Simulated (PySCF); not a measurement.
# C3H7OP at 2 levels of theory: results, times and hardware

C3H7OP (SMILES O=[PH]1CCC1) has 12 atoms, and is taken here as neutral and with spin multiplicity 1. An NMR calculation at the PBE0/pcSseg-1 level (127 basis functions) finished in 11 s in PySCF, on 1 thread of an Arm Neoverse V1. Every run below took under a minute.

Neighbour distances include: P–O 1.47 Å, C–P 1.82 to 1.92 Å, C–C 1.44 to 1.55 Å, P–H 1.42 Å. TDDFT calculation with polarisability, computed with PySCF 2.14.0 (with in-house routines). Settings: def2-SVPD (163 functions); density fitting. CAM-B3LYP (5 singlets and 2 triplets) took 17 s on 1 thread of an Arm Neoverse V1. Result: lowest singlet excitation 6.74 eV, HOMO–LUMO gap 10.05 eV.

The geometry is the same as above. NMR calculation with field gradients, computed with PySCF 2.14.0 (with in-house routines). Settings: pcSseg-1 (127 functions); density fitting. PBE0 took 11 s on 1 thread of an Arm Neoverse V1. Result: mean C shielding 150.4 ppm, mean H shielding 27.63 ppm, HOMO–LUMO gap 8.25 eV.

Times are wall-clock times, each measured once on a host shared with other jobs, which makes it rough. Results belong to these settings; their convergence is not shown here.
